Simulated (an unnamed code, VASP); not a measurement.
# LiSnBr3: PBEsol and r²SCAN

The system is a crystal of composition LiSnBr3. A relaxation of cell and atoms at the r²SCAN+rVV10 level (5 atoms, 4×4×4 k mesh) took 90 s in the unnamed code, on 2 threads of an Intel Xeon at 2.5 GHz (Skylake/Cascade Lake).

Starting cell: 5 atoms, space group Pm-3m, edges of 5.730 Å, angles of 90°, 37.62 Å³ per atom. Relaxation of cell and atoms, computed with the unnamed code. Settings: plane waves to 500 eV with PAW; a 4×4×4 k mesh; no spin polarisation. r²SCAN+rVV10 took 90 s on 2 threads of an Intel Xeon at 2.5 GHz (Skylake/Cascade Lake). Result: relaxed volume 38.19 Å³/atom, gap 0.46 eV.

The cell is the same as at the start above. Single point with fields on a grid, computed with VASP 6.6.1. Settings: plane waves to 520 eV with PAW (Br, Li_sv, Sn_d); a 4×4×4 k mesh; no spin polarisation; PBEsol. Result: gap 0.15 eV.

The r²SCAN+rVV10 run was launched with `dft run input.yaml --threads 2 --pin off --max-ram 2211MiB --backend cpu --events-out ev --progress --plain --runs-dir out`.

Each time is the wall time of a single run on a host shared with other jobs, which makes it rough. The times of the unnamed code are those of a development build of December 2026. Gaps are read on the k mesh, which can miss the band edges. Results belong to these settings; their convergence is not shown here.
